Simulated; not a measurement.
# How long does HSE06 take for W32CS64?

The system is a supercell of composition W32CS64 with a charge of −1 per cell. A run at the HSE06 level (97 atoms, 1×1×1 shifted k mesh) took 2.0 min, on one NVIDIA H100 GPU and 4 threads of an AMD EPYC 7R13 (Zen 3), building on an earlier run. Every run below took under five minutes.

Cell: 97 atoms, edges of 12.508, 12.508 and 12.165 Å, angles of 90°, 90° and 120°, 16.99 Å³ per atom. Single points with forces, computed with an electronic-structure code. Settings: spin-polarised; total moment held. Each one ran with one NVIDIA H100 GPU and 4 threads of an AMD EPYC 7R13 (Zen 3).

| Method | Basis | k mesh | Gap (eV) | Largest force (eV/Å) | Net moment (μB) | Wall time | Notes |
| --- | --- | --- | --- | --- | --- | --- | --- |
| PBE | PAW (an earlier set), 420 eV | 2×2×2 shifted | 0.07 | 0.081 | 1.00 | 41 s | started from an earlier run; also populations, field gradients and analysis of states |
| r²SCAN | PAW (an earlier set), 500 eV | 1×1×1 shifted | 0.15 | 0.337 | 1.00 | 7.6 s |  |
| HSE06 | PAW (an earlier set), 420 eV | 1×1×1 shifted | – | 0.526 | – | 2.0 min | started from an earlier run; also populations, field gradients and analysis of states |

No ratio to PBE is drawn for r²SCAN or HSE06, since the runs differ in settings. At one k point in this cell, the results of HSE06 may be off.

Each time is the wall time of a single run on a shared host, where other jobs can slow it. Other jobs may have used the GPU too. The program was a development build of December 2026, and later builds may differ in speed. With spin, its times can include a search for a lower state. Gaps lie between the cell's highest filled and lowest empty level on the k mesh. The results hold for the settings shown, and need not be converged.
